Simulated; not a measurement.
# C5H11FS: results and run times by method

C5H11FS (SMILES CSCCC(C)F) has 18 atoms, and is taken here as neutral and with spin multiplicity 1. A run at the CCSD(T)/def2-SVP level (157 basis functions) took 57 s, on 4 threads of an Arm Neoverse V1. Every run below took under a minute.

Neighbour distances: C–S 1.82 to 1.83 Å, C–F 1.40 Å, C–C 1.52 to 1.53 Å, C–H 1.10 Å. Single points, run with an electronic-structure code. Hardware for each run: 4 threads of an Arm Neoverse V1.

| Method | Basis | Energy (hartree) | Correlation energy (hartree) | Wall time | Notes |
| --- | --- | --- | --- | --- | --- |
| MP2 | def2-TZVPP (382 functions) | −694.14348 | −1.29981 | 13 s | 11 frozen orbitals |
| CCSD(T) | def2-SVP (157 functions) | −693.51090 | −1.14590 | 57 s | 11 frozen orbitals |

No ratio is drawn from the two times, since the runs differ in settings.

Another geometry was used too. Neighbour distances: C–S 1.82 Å, C–F 1.39 Å, C–C 1.52 to 1.53 Å, C–H 1.08 to 1.10 Å. Single point, run with an electronic-structure code. Settings: def2-SVP (157 functions); no search from other starts. r²SCAN-D4 took 2.7 s on 4 threads of an Arm Neoverse V1. Result: energy −694.64974 hartree.

The CCSD(T)/def2-SVP run was launched with `dft run input.yaml --threads 4 --pin off --max-ram 7830MiB --events-out events.jsonl --progress --plain --runs-dir runs`.

Each time is the wall time of a single run on a host shared with other jobs, which makes it rough. The times of the program are those of a development build of December 2026. Unless noted, its times include a search for a lower state from other starts. Results belong to these settings; their convergence is not shown here.
